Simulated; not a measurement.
# The cost of calculations on FeCd15Si16P32

The system is a supercell of composition FeCd15Si16P32 with a charge of −1 per cell. A run at the HSE06 level (64 atoms, 1×1×1 shifted k mesh) finished in 58 s, on one NVIDIA GB200 GPU and 8 threads of an Arm Neoverse V2. Every run below took under a minute.

Cell: 64 atoms, edges of 11.289, 11.289 and 10.501 Å, angles of 90°, 20.91 Å³ per atom. Single point with forces, populations and analysis of states, computed with an electronic-structure code. Settings: plane waves to 420 eV with PAW; a 1×1×1 shifted k mesh; spin-polarised; symmetry off; total moment held. HSE06 took 58 s on one NVIDIA GB200 GPU and 8 threads of an Arm Neoverse V2. Result: largest force 1.624 eV/Å.

At one k point in this cell, the results of HSE06 may be off. The forces show that the atoms are well away from equilibrium.

Starting cell: 64 atoms, edges of 11.289, 11.289 and 10.501 Å, angles of 90°, 20.91 Å³ per atom. Its atoms' positions may differ from those above. Relaxation of the atoms, run with an electronic-structure code. Further output: populations. Settings: plane waves to 420 eV with PAW; a 1×1×1 shifted k mesh; spin-polarised; symmetry off. PBEsol took 7.9 s on one NVIDIA GB200 GPU and 8 threads of an Arm Neoverse V2. Result: gap 0.68 eV, net moment 3.00 μB.

The HSE06 run was launched with `dft run in.yaml --threads 8 --pin off --max-ram 118750MiB --runs-dir r --events-out ev --progress --plain --backend cuda --devices 0, --max-vram 170GiB`.

Each time is the wall time of a single run on a shared host, where other jobs can slow it. Other jobs may have used the GPU too. The times of the program are those of a development build of December 2026. With spin, its times can include a search for a lower state. Gaps lie between the cell's highest filled and lowest empty level on the k mesh. Results belong to these settings; their convergence is not shown here.
